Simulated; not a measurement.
# The cost of calculations on C2HF2Na

C2HF2Na has 6 atoms, and is taken here as neutral and with spin multiplicity 1. A run at the CCSD(T)/def2-TZVP level (162 basis functions) took 75 s, on 2 threads of an Arm Neoverse V1. Every run below took under five minutes.

Neighbour distances include: Na–F 2.34 Å, Na–C 2.28 to 2.65 Å, C–F 1.34 to 1.41 Å, C–C 1.31 Å. Single points, computed with an electronic-structure code. Hardware for each run: 2 threads of an Arm Neoverse V1.

| Method | Basis | Energy (hartree) | Correlation energy (hartree) | HOMO–LUMO gap (eV) | Dipole (D) | Wall time | Notes |
| --- | --- | --- | --- | --- | --- | --- | --- |
| PBE0 | def2-TZVPD (198 functions) | −438.48324 | – | 4.68 | 6.75 | 6.0 s | also forces |
| CCSD(T) | def2-TZVP (162 functions) | −438.14437 | −1.03333 | – | – | 75 s | 5 frozen orbitals |

No ratio is drawn from the two times, since the runs differ in settings.

Another geometry was used too. Neighbour distances include: Na–F 2.65 Å, Na–C 2.24 to 2.76 Å, C–F 1.36 to 1.39 Å, C–C 1.30 Å. Single point, computed with an electronic-structure code. Settings: def2-SVP (76 functions); no search from other starts. r²SCAN-D4 took 1.4 s on 2 threads of an Arm Neoverse V1. Result: energy −438.31503 hartree.

The CCSD(T)/def2-TZVP run was launched with `dft run input.yaml --threads 2 --pin off --max-ram 4350MiB --events-out events.jsonl --progress --plain --runs-dir runs`.

Each time is the wall time of a single run on a host shared with other jobs, which makes it rough. The times of the program are those of a development build of December 2026. Unless noted, its times include a search for a lower state from other starts. Results belong to these settings; their convergence is not shown here.
